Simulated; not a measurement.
# The cost of calculations on CaB2H8O8

The system is a periodic cell of composition CaB2H8O8. A run at the r²SCAN level (38 atoms, 4×4×3 k mesh) finished in 2.3 min, on 1 thread of an Arm Neoverse V2.

Cell: 38 atoms, space group P-1, edges of 5.640, 7.654 and 7.865 Å, angles of 64.9°, 73° and 71.3°, 7.54 Å³ per atom. Single points with forces, stress, populations and field gradients, computed with an electronic-structure code. Settings: a 4×4×3 k mesh; no spin polarisation. Hardware for each run: 1 thread of an Arm Neoverse V2.

| Method | Basis | Gap (eV) | Pressure (GPa) | Largest force (eV/Å) | Wall time |
| --- | --- | --- | --- | --- | --- |
| PBE | PAW, 420 eV | 5.85 | 4.1 | 0.340 | 68 s |
| r²SCAN | PAW, 500 eV | 6.45 | −0.3 | 0.183 | 2.3 min |

No cost ratio is given, since the runs differ in settings.

The r²SCAN run was launched with `dft run input.yaml --threads 1 --pin off --max-ram 2560MiB --backend cpu --events-out ev --progress --plain --runs-dir out`.

Times are wall-clock times, each measured once on a shared host, where other jobs can slow it. The times of the program are those of a development build of December 2026. Gaps are read on the k mesh, which can miss the band edges. Results belong to these settings; their convergence is not shown here.
